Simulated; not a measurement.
# Timings for In7P7H20: PBE and PBE0

In7P7H20 has 34 atoms, and is taken here with a charge of +1 and with spin multiplicity 2. A run at the PBE0-D4/def2-TZVP level (729 basis functions) needed 46 s, on one NVIDIA H100 GPU and 2 threads of an AMD EPYC 7R13 (Zen 3). Every run below took under a minute.

Neighbour distances: In–P 2.55 to 2.70 Å, In–H 1.73 to 1.74 Å, P–H 1.43 to 1.44 Å. Single points, computed with an electronic-structure code. Settings: def2-TZVP (729 functions); unrestricted; no search from other starts; density fitting; core potential. Each run used one NVIDIA H100 GPU and 2 threads of an AMD EPYC 7R13 (Zen 3).

| Method | Energy (hartree) | Wall time | Notes |
| --- | --- | --- | --- |
| PBE-D4 | −3731.39128 | 14 s | started from an earlier run |
| PBE0-D4 | −3731.60198 | 46 s |  |

No ratio is drawn from the two times, since the runs differ in settings.

The PBE0-D4 run was launched with `dft run in.yaml --threads 2 --pin off --events-out ev --progress --plain --max-ram 32768MiB --backend cuda --devices 0, --max-vram 18GiB`.

Each time is the wall time of a single run on a shared host, where other jobs can slow it. Other jobs may have used the GPU too. The program was a development build of December 2026, and later builds may differ in speed. The results hold for the settings shown, and need not be converged.
